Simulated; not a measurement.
CH3BrGaNO at 11 levels of theory: results, times and hardware

CH3BrGaNO (SMILES C=[N][Ga]([OH])[Br]) has 8 atoms, and is taken here as neutral and with spin multiplicity 1. A run at the CCSD(T)/def2-TZVPP level (231 basis functions) needed 5.4 min, on 4 threads of an Arm Neoverse V1.

Neighbour distances include: Ga–Br 2.28 Å, Ga–O 1.77 Å, Ga–N 1.87 Å, C–N 1.26 Å. Single points, computed with an electronic-structure code. Each run used 4 threads of an Arm Neoverse V1.

Method        Basis                       Energy (hartree)  Correlation energy (hartree)  HOMO–LUMO gap (eV)  Dipole (D)  Wall time  Notes
LDA           def2-TZVPP (231 functions)  −4661.11367       –                             3.22                –           1.4 s
BLYP-D4       def2-TZVPP (231 functions)  −4669.11492       –                             3.37                –           2.4 s
B97M-V        def2-TZVPP (231 functions)  −4668.17815       –                             3.95                –           12 s
r²SCAN-D4     def2-TZVPP (231 functions)  −4668.93145       –                             3.81                2.27        6.5 s      also forces
CAM-B3LYP-D4  def2-TZVPP (231 functions)  −4669.22534       –                             8.12                –           6.0 s
HSE06-D4      def2-TZVPP (231 functions)  −4668.30248       –                             4.90                –           5.5 s
PBE0-D4       def2-TZVPP (231 functions)  −4668.30670       –                             5.68                –           4.5 s
PBE-QIDH      def2-TZVPP (231 functions)  −4667.63307       –                             –                   –           8.5 s      21 frozen orbitals
MP2           def2-QZVPP (439 functions)  −4666.54559       −1.69991                      –                   –           33 s       21 frozen orbitals
RPA@PBE       def2-TZVPP (231 functions)  −4666.32751       −1.66179                      –                   –           9.5 s      21 frozen orbitals
CCSD(T)       def2-TZVPP (231 functions)  −4665.89401       −1.14581                      –                   –           5.4 min    21 frozen orbitals

At the same numerical settings on the same kind of machine, PBE-QIDH/def2-TZVPP took about 5.9 times as long as LDA/def2-TZVPP, RPA@PBE/def2-TZVPP about 6.6 times and CCSD(T)/def2-TZVPP about 220 times. No ratio to LDA/def2-TZVPP is drawn for r²SCAN-D4/def2-TZVPP or MP2/def2-QZVPP, since the runs differ in settings.

The CCSD(T)/def2-TZVPP run was launched with:
    dft run in.yaml --threads 4 --pin off --events-out ev --progress --plain --max-ram 10444MiB

Each time is the wall time of a single run on a host shared with other jobs, which makes it rough. The program was a development build of December 2026, and later builds may differ in speed. Unless noted, its times include a search for a lower state from other starts. Results belong to these settings; their convergence is not shown here.
